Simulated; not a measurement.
# Timings for AlH4SO: PBE, CCSD(T) and more

AlH4SO has 7 atoms, and is taken here with a charge of +1 and with spin multiplicity 1. A run at the CCSD(T)/def2-TZVPP level (171 basis functions) finished in 14 s, on 2 threads of an Intel Xeon Platinum 8488C (Sapphire Rapids). Every run below took under a minute.

Neighbour distances include: Al–S 2.52 Å, S–O 1.71 Å, Al–O 1.96 Å, S–H 1.35 Å. Single points, computed with an electronic-structure code. Settings: def2-TZVPP (171 functions). Each one ran with 2 threads of an Intel Xeon Platinum 8488C (Sapphire Rapids).
- PBE-D4: 1.1 s; energy −717.62575 hartree
- r²SCAN-D4: 2.1 s; energy −717.92029 hartree
- B3LYP-D4: 1.6 s; energy −718.06478 hartree
- PBE0-D4: 1.6 s; energy −717.67953 hartree, HOMO–LUMO gap 6.09 eV
- ωB97M-V: 3.9 s; energy −717.94691 hartree
- CCSD(T) (11 frozen orbitals): 14 s; energy −716.97659 hartree, correlation energy −0.54973 hartree

With matching settings and hardware, r²SCAN-D4 took about 1.9 times as long as PBE-D4, ωB97M-V about 3.6 times and CCSD(T) about 12 times.

The CCSD(T) run was launched with `dft run in.yaml --threads 2 --pin off --events-out ev --progress --plain --max-ram 4352MiB`.

Each time is the wall time of a single run on a shared host, where other jobs can slow it. The program was a development build of December 2026, and later builds may differ in speed. Unless noted, its times include a search for a lower state from other starts. Results belong to these settings; their convergence is not shown here.
